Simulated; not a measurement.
# C2H6AgN at 2 levels of theory: results, times and hardware

C2H6AgN (SMILES C[N](C)[Ag]) has 10 atoms, and is taken here as neutral and with spin multiplicity 3, which need not be its ground state. A run at the PBE0-DH/x2c-TZVPPall level (256 basis functions) took 16 s, on 4 threads of an Intel Xeon 6975P-C (Granite Rapids). Every run below took under a minute.

Neighbour distances: Ag–N 2.06 Å, C–N 1.44 Å, C–H 1.09 to 1.10 Å. Single points with forces, computed with an electronic-structure code. Settings: scalar-relativistic. Each run used 4 threads of an Intel Xeon 6975P-C (Granite Rapids).

| Method | Basis | Energy (hartree) | Dipole (D) | Wall time | Notes |
| --- | --- | --- | --- | --- | --- |
| LDA | def2-TZVP (169 functions) | −280.11202 | 4.11 | 6.0 s | restricted open-shell; core potential |
| PBE0-DH | x2c-TZVPPall (256 functions) | −5449.36659 | – | 16 s | 17 frozen orbitals; unrestricted |

No ratio is drawn from the two times, since the runs differ in settings.

The PBE0-DH/x2c-TZVPPall run was launched with `dft run in.yaml --threads 4 --pin off --events-out ev --progress --plain --max-ram 10444MiB`.

Each time is the wall time of a single run on a shared host, where other jobs can slow it. The times of the program are those of a development build of December 2026. Unless noted, its times include a search for a lower state from other starts. Results belong to these settings; their convergence is not shown here.
